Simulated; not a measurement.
# How long does CCSD(T) take for C5H7F2NO?

C5H7F2NO (SMILES OC1=CC(C(F)F)CN1) has 16 atoms, and is taken here as neutral and with spin multiplicity 1. A run at the CCSD(T)/def2-SVP level (161 basis functions) took 2.9 min, on 2 threads of an Arm Neoverse V2. Every run below took under five minutes.

Neighbour distances include: C–F 1.36 to 1.37 Å, C–O 1.34 Å, C–N 1.39 to 1.47 Å, C–C 1.35 to 1.55 Å. Single points, computed with an electronic-structure code. Hardware for each run: 2 threads of an Arm Neoverse V2.
- MP2 (def2-TZVPP, 377 functions; 9 frozen orbitals): 27 s; energy −523.54873 hartree, correlation energy −1.74775 hartree
- CCSD(T) (def2-SVP, 161 functions; 9 frozen orbitals): 2.9 min; energy −522.65979 hartree, correlation energy −1.47690 hartree

No cost ratio is given, since the runs differ in settings.

Another geometry was used too. Neighbour distances include: C–F 1.35 to 1.36 Å, C–O 1.35 Å, C–N 1.38 to 1.46 Å, C–C 1.34 to 1.54 Å. Single point, computed with an electronic-structure code. Settings: def2-SVP (161 functions); no search from other starts. r²SCAN-D4 took 4.8 s on 2 threads of an Arm Neoverse V2. Result: energy −523.73056 hartree, HOMO–LUMO gap 5.37 eV.

The CCSD(T)/def2-SVP run was launched with `dft run input.yaml --threads 2 --pin off --max-ram 5220MiB --events-out events.jsonl --progress --plain --runs-dir runs`.

Times are wall-clock times, each measured once on a host shared with other jobs, which makes it rough. The program was a development build of December 2026, and later builds may differ in speed. Unless noted, its times include a search for a lower state from other starts. The results hold for the settings shown, and need not be converged.
